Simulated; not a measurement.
# What HF and r²SCAN cost for C9H6

C9H6 (SMILES C=CC#CC#CC#CC) has 15 atoms, and is taken here as neutral and with spin multiplicity 1. A run at the r²SCAN-D4/def2-SVP level (156 basis functions) finished in 1.9 s, on 4 threads of an Arm Neoverse V1. Every run below took under ten seconds.

Neighbour distances: C–C 1.21 to 1.44 Å, C–H 1.08 to 1.09 Å. Single points, run with an electronic-structure code. Each run used 4 threads of an Arm Neoverse V1.

| Method | Basis | Energy (hartree) | Wall time | Notes |
| --- | --- | --- | --- | --- |
| r²SCAN-D4 | def2-SVP (156 functions) | −345.90967 | 1.9 s | no search from other starts |
| HF | STO-3G (51 functions) | −339.86501 | 0.20 s |  |

No ratio is drawn from the two times, since the runs differ in settings.

The r²SCAN-D4/def2-SVP run was launched with `dft run input.yaml --threads 4 --pin off --max-ram 7830MiB --events-out events.jsonl --progress --plain --runs-dir runs`.

Times are wall-clock times, each measured once on a shared host, where other jobs can slow it. The times of the program are those of a development build of December 2026. Unless noted, its times include a search for a lower state from other starts. The results hold for the settings shown, and need not be converged.
